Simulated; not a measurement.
# What LDA and CCSD(T) cost for C2H4SSeSi

C2H4SSeSi (SMILES SC1=C[Se][SiH2]1) has 9 atoms, and is taken here as neutral and with spin multiplicity 1. A run at the CCSD(T)/def2-TZVPP level (250 basis functions) took 2.2 min, on 4 threads of an Intel Xeon Platinum 8259CL (Cascade Lake). Every run below took under five minutes.

Neighbour distances include: Si–Se 2.30 Å, C–Se 1.93 Å, C–S 1.75 Å, Si–C 1.86 Å. Single points, run with an electronic-structure code. Hardware for each run: 4 threads of an Intel Xeon Platinum 8259CL (Cascade Lake).

| Method | Basis | Energy (hartree) | Correlation energy (hartree) | HOMO–LUMO gap (eV) | Dipole (D) | Wall time | Notes |
| --- | --- | --- | --- | --- | --- | --- | --- |
| LDA | def2-TZVPP (250 functions) | −3161.22230 | – | 3.30 | – | 1.6 s |  |
| revPBE-D4 | def2-TZVPP (250 functions) | −3167.57107 | – | 3.38 | – | 2.3 s |  |
| B97M-V | def2-TZVPP (250 functions) | −3167.28138 | – | 3.80 | – | 8.0 s |  |
| r²SCAN-D4 | def2-TZVPP (250 functions) | −3167.78350 | – | 3.69 | 1.26 | 4.9 s | also forces |
| HSE06-D4 | def2-TZVPP (250 functions) | −3167.24741 | – | 4.51 | – | 4.5 s |  |
| LC-ωPBE | def2-TZVPP (250 functions) | −3167.29253 | – | 9.98 | – | 3.3 s |  |
| PBE0-D4 | def2-TZVPP (250 functions) | −3167.26300 | – | 5.28 | – | 4.0 s |  |
| B2PLYP | def2-TZVPP (250 functions) | −3167.19414 | – | – | – | 7.0 s | 21 frozen orbitals |
| MP2 | def2-QZVPP (463 functions) | −3165.70003 | −1.22682 | – | – | 58 s | 21 frozen orbitals |
| RPA@PBE | def2-TZVPP (250 functions) | −3165.75911 | −1.42731 | – | – | 8.5 s | 21 frozen orbitals |
| CCSD(T) | def2-TZVPP (250 functions) | −3165.36476 | −0.96225 | – | – | 2.2 min | 21 frozen orbitals |

At the same numerical settings on the same kind of machine, B2PLYP/def2-TZVPP took about 4.5 times as long as LDA/def2-TZVPP, RPA@PBE/def2-TZVPP about 5.5 times and CCSD(T)/def2-TZVPP about 87 times. No ratio to LDA/def2-TZVPP is drawn for r²SCAN-D4/def2-TZVPP or MP2/def2-QZVPP, since the runs differ in settings.

The CCSD(T)/def2-TZVPP run was launched with `dft run in.yaml --threads 4 --pin off --events-out ev --progress --plain --max-ram 10444MiB`.

Each time is the wall time of a single run on a host shared with other jobs, which makes it rough. The times of the program are those of a development build of December 2026. Unless noted, its times include a search for a lower state from other starts. The results hold for the settings shown, and need not be converged.
